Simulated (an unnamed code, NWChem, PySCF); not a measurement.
The cost of calculations on SiH2I2

SiH2I2 (SMILES I[SiH2]I) has 5 atoms, and is taken here as neutral and with spin multiplicity 1.

Neighbour distances: Si–I 2.43 Å, Si–H 1.48 Å. Single points, run with the unnamed code. Settings: def2-SVPD (110 functions); core potential. Each run used 1 thread of an Arm Neoverse V2.

Method   Energy (hartree)  Correlation energy (hartree)  HOMO–LUMO gap (eV)  Wall time  Notes
PBE      −885.89733        –                             4.32                9.9 s
revPBE   −886.09644        –                             4.35                9.9 s
r²SCAN   −886.28314        –                             4.87                19 s
HF       −883.38964        –                             11.36               5.4 s
B3LYP    −886.28485        –                             5.72                12 s
BHLYP    −885.97895        –                             7.93                14 s
ωB97M-V  −886.01489        –                             9.91                1.8 min
B2PLYP   −885.38846        –                             –                   17 s       13 frozen orbitals
MP2      −883.74335        −0.35371                      –                   6.3 s      13 frozen orbitals
CCSD(T)  −883.78552        −0.39588                      –                   68 s       13 frozen orbitals

With matching settings and hardware, ωB97M-V took about 11 times as long as PBE, B2PLYP about 1.8 times and MP2 about 0.64 times. A ratio under one can come from fewer iterations or a quieter host. No ratio to PBE is drawn for CCSD(T), since the runs differ in settings. MP2 gives 89 % of the correlation energy of CCSD(T).

The geometry is the same as above. Single points, computed with NWChem 7.3.0. Settings: def2-SVPD (110 functions); core potential.

Method  Energy (hartree)  Dipole (D)  Notes
PBE     −885.89733        –           also forces
r²SCAN  −886.28314        0.77        also forces
PBE0    −885.98192        –           also forces
B2PLYP  −885.38846        –           13 frozen orbitals

Neighbour distances: Si–I 2.43 Å, Si–H 1.48 Å. Single points, computed with PySCF 2.14.0. Settings: def2-TZVPP (170 functions); density fitting; core potential. Each run used 2 threads of an Intel Xeon Platinum 8175M (Skylake).

Method     Energy (hartree)  Correlation energy (hartree)  HOMO–LUMO gap (eV)  Dipole (D)  Notes
PBE-D4     −886.02439        –                             4.42                0.66
r²SCAN-D4  −886.40374        –                             4.97                0.75
B3LYP-D4   −886.41743        –                             5.86                0.77
B2PLYP     −885.73940        –                             –                   –           13 frozen orbitals
MP2        −884.62541        −1.11534                      –                   –           13 frozen orbitals
CCSD(T)    −884.60730        −1.09724                      –                   –           13 frozen orbitals

MP2 gives 102 % of the correlation energy of CCSD(T).

The CCSD(T)/def2-TZVPP run was launched with:
    python input.py

Each time is the wall time of a single run on a host shared with other jobs, which makes it rough. The times of the unnamed code are those of a development build of December 2026. Unless noted, its times include a search for a lower state from other starts. Results belong to these settings; their convergence is not shown here.
